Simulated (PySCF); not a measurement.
# What CAM-B3LYP and PBE0 cost for C5H8F4O

C5H8F4O (SMILES FCCCOCC(F)(F)F) has 18 atoms, and is taken here as neutral and with spin multiplicity 1. An NMR calculation at the PBE0/pcSseg-1 level (210 basis functions) took 92 s in PySCF, on 1 thread of an Intel Xeon at 2.5 GHz. Every run below took under five minutes.

Neighbour distances: C–F 1.33 to 1.38 Å, C–O 1.38 to 1.41 Å, C–C 1.51 to 1.52 Å, C–H 1.10 to 1.11 Å. NMR calculations, run with PySCF 2.14.0 (with in-house routines). Settings: pcSseg-1 (210 functions); density fitting. Each one ran with 1 thread of an Intel Xeon at 2.5 GHz.

| Method | Mean C shielding (ppm) | Mean H shielding (ppm) | HOMO–LUMO gap (eV) | Wall time | Notes |
| --- | --- | --- | --- | --- | --- |
| CAM-B3LYP | 104.8 | 27.95 | 11.86 | 2.0 min |  |
| PBE0 | 108.0 | 27.77 | 9.58 | 92 s | continuum solvent, chloroform |

No ratio is drawn from the two times, since the runs differ in settings.

Each time is the wall time of a single run on a shared host, where other jobs can slow it. Results belong to these settings; their convergence is not shown here.
